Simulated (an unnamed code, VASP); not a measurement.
HfO2: results and run times by method

The system is a crystal of composition HfO2. A run at the G₀W₀@PBE level (12 atoms, 2×2×2 k mesh) finished in 15 s in the unnamed code, on one NVIDIA H100 GPU and 2 threads of an AMD EPYC 7R13 (Zen 3).

Cell: 12 atoms, space group Pca2_1, edges of 5.219, 5.005 and 5.033 Å, angles of 90°, 10.96 Å³ per atom. Single points, computed with the unnamed code. Settings: no spin polarisation.

Method    Basis        k mesh  Gap (eV)  Pressure (GPa)  Largest force (eV/Å)  Wall time  Hardware                                            Notes
PBE       PAW, 420 eV  2×2×2   4.57      9.8             0.111                 2.4 s      2 threads, Arm Neoverse V2                          also forces and stress
r²SCAN    PAW, 500 eV  4×4×4   5.03      4.0             0.066                 13 s       2 threads, AMD EPYC 9R45 (Zen 5)                    also forces and stress
HSE06     PAW, 420 eV  4×4×4   6.17      3.9             0.048                 1.9 min    1 × NVIDIA H100 + 2 threads, AMD EPYC 7R13 (Zen 3)  also forces, stress and bands on a path
PBE0      PAW, 420 eV  4×4×4   6.94      4.0             0.048                 2.0 min    1 × NVIDIA H100 + 2 threads, AMD EPYC 7R13 (Zen 3)  also forces, stress and bands on a path
G₀W₀@PBE  PAW, 420 eV  2×2×2   6.06      –               –                     15 s       1 × NVIDIA H100 + 2 threads, AMD EPYC 7R13 (Zen 3)  254 empty bands; screening to 90 eV; contour deformation

No ratio to PBE is drawn for the higher levels, since the runs differ in hardware and settings. The 6.06 eV of G₀W₀@PBE is a quasiparticle gap; its starting point has 4.57 eV.

The starting cell is the same as above. Relaxations of cell and atoms, computed with VASP 6.6.1. Settings: no spin polarisation.

Method  Basis                   k mesh  Relaxed volume (Å³/atom)  Gap (eV)  Hardware
PBE     PAW (Hf_pv, O), 600 eV  5×6×5   11.24                     4.37      1 MPI rank, Intel Xeon 6975P-C (Granite Rapids)
r²SCAN  PAW (Hf_pv, O), 660 eV  5×5×5   10.96                     4.98      1 MPI rank, Intel Xeon

r²SCAN includes a first relaxation with PBE.

Each step of the r²SCAN (VASP) run was launched with:
    mpirun -np 1 vasp_std > vasp.out

Each time is the wall time of a single run on a shared host, where other jobs can slow it. Other jobs may have used the GPU too. The times of the unnamed code are those of a development build of December 2026. Gaps are read on the k mesh, which can miss the band edges. Results belong to these settings; their convergence is not shown here.
